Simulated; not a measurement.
The cost of calculations on Li3Ni

The system is a crystal of composition Li3Ni. A relaxation of cell and atoms at the r²SCAN level (4 atoms, 18×18×18 k mesh) needed 9.7 min, on 1 thread of an Intel Xeon Platinum 8488C (Sapphire Rapids). Every run below took under ten minutes.

Starting cell: 4 atoms, space group I4/mmm, edges of 4.648 Å, angles of 131.6°, 131.6° and 70.8°, 13.75 Å³ per atom. Relaxations of cell and atoms, run with an electronic-structure code. Settings: an 18×18×18 k mesh; no spin polarisation.

Method  Basis        Relaxed volume (Å³/atom)  Gap (eV)  Wall time  Hardware
PBE     PAW, 420 eV  13.82                     none      8.8 min    1 thread, Arm Neoverse V1
r²SCAN  PAW, 500 eV  13.64                     none      9.7 min    1 thread, Intel Xeon Platinum 8488C (Sapphire Rapids)

No ratio is drawn from the two times, since the runs differ in hardware and settings.

The r²SCAN run was launched with:
    dft run input.yaml --threads 1 --pin off --max-ram 3072MiB --backend cpu --events-out ev --progress --plain --runs-dir out

Each time is the wall time of a single run on a shared host, where other jobs can slow it. The program was a development build of December 2026, and later builds may differ in speed. Results belong to these settings; their convergence is not shown here.
